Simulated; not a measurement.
# How long does CCSD(T) take for C4H8FNS?

C4H8FNS (SMILES NC(=S)CCCF) has 15 atoms, and is taken here as neutral and with spin multiplicity 1. A run at the CCSD(T)/def2-SVP level (142 basis functions) took 29 s, on 4 threads of an Arm Neoverse V1.

Neighbour distances include: C–S 1.65 Å, C–F 1.39 Å, C–N 1.34 Å, C–C 1.51 to 1.53 Å. Single points, computed with an electronic-structure code. Each one ran with 4 threads of an Arm Neoverse V1.

| Method | Basis | Energy (hartree) | Correlation energy (hartree) | Wall time | Notes |
| --- | --- | --- | --- | --- | --- |
| MP2 | def2-TZVPP (340 functions) | −708.99232 | −1.30499 | 9.3 s | 11 frozen orbitals |
| CCSD(T) | def2-SVP (142 functions) | −708.32157 | −1.13190 | 29 s | 11 frozen orbitals |

No cost ratio is given, since the runs differ in settings.

Another geometry was used too. Neighbour distances include: C–S 1.64 Å, C–F 1.38 Å, C–N 1.34 Å, C–C 1.50 to 1.54 Å. Single point, computed with an electronic-structure code. Settings: def2-SVP (142 functions); no search from other starts. r²SCAN-D4 took 1.9 s on 4 threads of an Arm Neoverse V1. Result: energy −709.48424 hartree.

The CCSD(T)/def2-SVP run was launched with `dft run input.yaml --threads 4 --pin off --max-ram 7830MiB --events-out events.jsonl --progress --plain --runs-dir runs`.

Each time is the wall time of a single run on a host shared with other jobs, which makes it rough. The program was a development build of December 2026, and later builds may differ in speed. Unless noted, its times include a search for a lower state from other starts. Results belong to these settings; their convergence is not shown here.
